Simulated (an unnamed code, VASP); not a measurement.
# The cost of calculations on V3Al

The system is a crystal of composition V3Al. A run at the r²SCAN level (4 atoms, 12×12×12 k mesh) needed 12 min in VASP, with 1 MPI rank on an Intel Xeon.

Cell: 4 atoms, space group Fm-3m, edges of 4.310 Å, angles of 60°, 14.15 Å³ per atom. Single points with fields on a grid, run with VASP 6.6.1. Settings: a 12×12×12 k mesh.
- PBE (plane waves to 500 eV with PAW (Al, V_sv); no spin polarisation): 47 s with 1 MPI rank on an Intel Xeon (Emerald Rapids); no gap, pressure −3.0 GPa
- r²SCAN (plane waves to 550 eV with PAW (Al, V_sv); spin-polarised; also populations): 12 min with 1 MPI rank on an Intel Xeon; no gap, pressure −5.4 GPa

No cost ratio is given, since the runs differ in hardware and settings. The time of r²SCAN includes a first step with PBE, which took 3.0 min.

Starting cell: 8 atoms, space group Fm-3m, edges of 4.316, 4.316 and 6.103 Å, angles of 90°, 14.21 Å³ per atom. Relaxation of cell and atoms, computed with the unnamed code. Further output: populations. Settings: plane waves to 500 eV with PAW; a 10×10×8 k mesh; spin-polarised; started from an earlier run; r²SCAN. Result: relaxed volume 13.79 Å³/atom, no gap.

Each step of the r²SCAN (VASP) run was launched with `mpirun -np 1 vasp_std > vasp.out`.

Each time is the wall time of a single run on a shared host, where other jobs can slow it. The results hold for the settings shown, and need not be converged.
